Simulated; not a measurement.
# What PBE and ωB97X-V cost for MgNH2I

MgNH2I (SMILES [NH2][Mg][I]) has 5 atoms, and is taken here as neutral and with spin multiplicity 1. A geometry optimisation at the ωB97X-V/def2-SVP level (68 basis functions) finished in 92 s, on 1 thread of an Arm Neoverse N1. Every run below took under five minutes.

Neighbour distances at the start: Mg–I 2.58 Å, Mg–N 1.89 Å, N–H 1.02 Å. Geometry optimisations, run with an electronic-structure code. Settings: def2-SVP (68 functions); core potential. Hardware for each run: 1 thread of an Arm Neoverse N1.

| Method | Energy (hartree) | Dipole (D) | Wall time |
| --- | --- | --- | --- |
| PBE-D4 | −553.50368 | 2.19 | 11 s |
| ωB97X-V | −553.64375 | 2.31 | 92 s |

No cost ratio is given, because of possibly different numbers of steps.

The ωB97X-V run was launched with `dft run input.yaml --threads 1 --pin off --max-ram 2560MiB --backend cpu --events-out ev --progress --plain --runs-dir out`.

Times are wall-clock times, each measured once on a shared host, where other jobs can slow it. The program was a development build of December 2026, and later builds may differ in speed. Unless noted, its times include a search for a lower state from other starts. The results hold for the settings shown, and need not be converged.
